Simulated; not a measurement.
# What PBE and r²SCAN cost for Ru7B2N2

The system is a slab of composition Ru7B2N2. A relaxation of the atoms at the r²SCAN level (11 atoms, 15×15×1 k mesh) took 1.9 min, on 12 threads of an Arm Neoverse N1. Every run below took under five minutes.

Starting cell: 11 atoms, edges of 2.706, 2.706 and 33.846 Å, angles of 90°, 90° and 120°. Relaxations of the atoms, computed with an electronic-structure code. Settings: a 15×15×1 k mesh; no spin polarisation. Each run used 12 threads of an Arm Neoverse N1.

| Method | Basis | Gap (eV) | Wall time |
| --- | --- | --- | --- |
| PBE-D3(BJ) | PAW, 420 eV | none | 49 s |
| r²SCAN | PAW, 500 eV | none | 1.9 min |

No cost ratio is given, since the runs differ in settings.

The r²SCAN run was launched with `dft run input.yaml --threads 12 --pin off --max-ram 16384MiB --backend cpu --events-out ev --progress --plain --runs-dir out`.

Each time is the wall time of a single run on a host shared with other jobs, which makes it rough. The program was a development build of December 2026, and later builds may differ in speed. The results hold for the settings shown, and need not be converged.
